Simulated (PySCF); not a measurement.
# How long does B3LYP take for C4H6Cl3F?

C4H6Cl3F (SMILES CC(F)(Cl)CC(Cl)Cl) has 14 atoms, and is taken here as neutral and with spin multiplicity 1. A TDDFT calculation at the B3LYP/pcSseg-1 level (187 basis functions) took 50 s in PySCF, on 1 thread of an Intel Xeon at 2.7 GHz.

Neighbour distances: C–Cl 1.78 to 1.80 Å, C–F 1.36 Å, C–C 1.52 to 1.53 Å, C–H 1.09 Å. TDDFT calculations with polarisability, computed with PySCF 2.14.0 (with in-house routines). Settings: density fitting. Hardware for each run: 1 thread of an Intel Xeon at 2.7 GHz.
- BP86 (3-21G, 96 functions; 6 singlets and 2 triplets; Tamm–Dancoff): 18 s; lowest singlet excitation 6.37 eV, HOMO–LUMO gap 6.16 eV
- B3LYP (pcSseg-1, 187 functions; 6 singlets and 5 triplets): 50 s; lowest singlet excitation 6.91 eV, HOMO–LUMO gap 8.09 eV
- X3LYP (def2-SVP, 154 functions; 1 singlet and 2 triplets): 27 s; lowest singlet excitation 7.23 eV, HOMO–LUMO gap 8.56 eV

No ratio to BP86/3-21G is drawn for B3LYP/pcSseg-1 or X3LYP/def2-SVP, since the runs differ in settings.

Times are wall-clock times, each measured once on a shared host, where other jobs can slow it. The results hold for the settings shown, and need not be converged.
